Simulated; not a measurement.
# What PBE and HSE06 cost for In4Sb3N

The system is a crystal of composition In4Sb3N. A run at the HSE06 level (8 atoms, 4×4×2 k mesh) needed 6.0 min, on 4 threads of an Arm Neoverse V2. Every run below took under ten minutes.

Cell: 8 atoms, space group Cm, edges of 8.470, 8.470 and 7.484 Å, angles of 117°, 117° and 29.6°, 29.26 Å³ per atom. Single points with forces, stress and bands on a path, run with an electronic-structure code. Settings: no spin polarisation. Hardware for each run: 4 threads of an Arm Neoverse V2.
- PBE (plane waves to 420 eV with PAW; 6×6×4 mesh): 37 s; no gap, pressure 1.7 GPa, largest force 0.164 eV/Å
- r²SCAN (plane waves to 500 eV with PAW; 6×6×4 mesh; also fields on a grid): 55 s; no gap, pressure 0.0 GPa, largest force 0.001 eV/Å
- HSE06 (plane waves to 420 eV with PAW; 4×4×2 mesh): 6.0 min; no gap, pressure −0.4 GPa, largest force 0.097 eV/Å

No ratio to PBE is drawn for r²SCAN or HSE06, since the runs differ in settings.

Starting cell: 8 atoms, space group Cm, edges of 8.611, 8.611 and 7.545 Å, angles of 117.5°, 117.5° and 29.4°, 30.19 Å³ per atom. Relaxation of cell and atoms, computed with an electronic-structure code. Settings: plane waves to 500 eV with PAW; a 6×6×4 k mesh; no spin polarisation. r²SCAN took 4.5 min on 4 threads of an Arm Neoverse V2. Result: relaxed volume 29.26 Å³/atom, no gap.

The HSE06 run was launched with `dft run input.yaml --threads 4 --pin off --max-ram 6451MiB --backend cpu --events-out ev --progress --plain --runs-dir out`.

Each time is the wall time of a single run on a host shared with other jobs, which makes it rough. The program was a development build of December 2026, and later builds may differ in speed. The 4×4×2 mesh is coarse, and a denser one would cost more. The results hold for the settings shown, and need not be converged.
